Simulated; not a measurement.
CBrGeLi: results and run times by method

CBrGeLi has 4 atoms, and is taken here as neutral and with spin multiplicity 1. A run at the CCSD(T)/def2-TZVPP level (146 basis functions) needed 3.1 min, on 1 thread of an AMD EPYC (Zen 3).

Neighbour distances include: Ge–Br 2.79 Å, C–Br 2.18 Å, Ge–C 1.82 Å, Li–Br 2.51 Å. Single points, computed with an electronic-structure code. Each run used 1 thread of an AMD EPYC (Zen 3).

Method   Basis                       Energy (hartree)  Correlation energy (hartree)  HOMO–LUMO gap (eV)  Dipole (D)  Wall time  Notes
PBE0     def2-TZVPD (165 functions)  −4696.10913       –                             3.45                5.10        28 s       also forces
CCSD(T)  def2-TZVPP (146 functions)  −4693.78588       −0.74361                      –                   –           3.1 min    19 frozen orbitals

No cost ratio is given, since the runs differ in settings.

Another geometry was used too. Neighbour distances include: Ge–Br 2.57 Å, C–Br 2.34 Å, Ge–C 1.84 Å, Li–Br 2.59 Å. Single point, computed with an electronic-structure code. Settings: def2-SVP (87 functions); no search from other starts. r²SCAN-D4 took 8.4 s on 1 thread of an AMD EPYC (Zen 3). Result: energy −4696.07054 hartree.

The CCSD(T)/def2-TZVPP run was launched with:
    dft run input.yaml --threads 1 --pin off --max-ram 2610MiB --events-out events.jsonl --progress --plain --runs-dir runs

Times are wall-clock times, each measured once on a shared host, where other jobs can slow it. The times of the program are those of a development build of December 2026. Unless noted, its times include a search for a lower state from other starts. The results hold for the settings shown, and need not be converged.
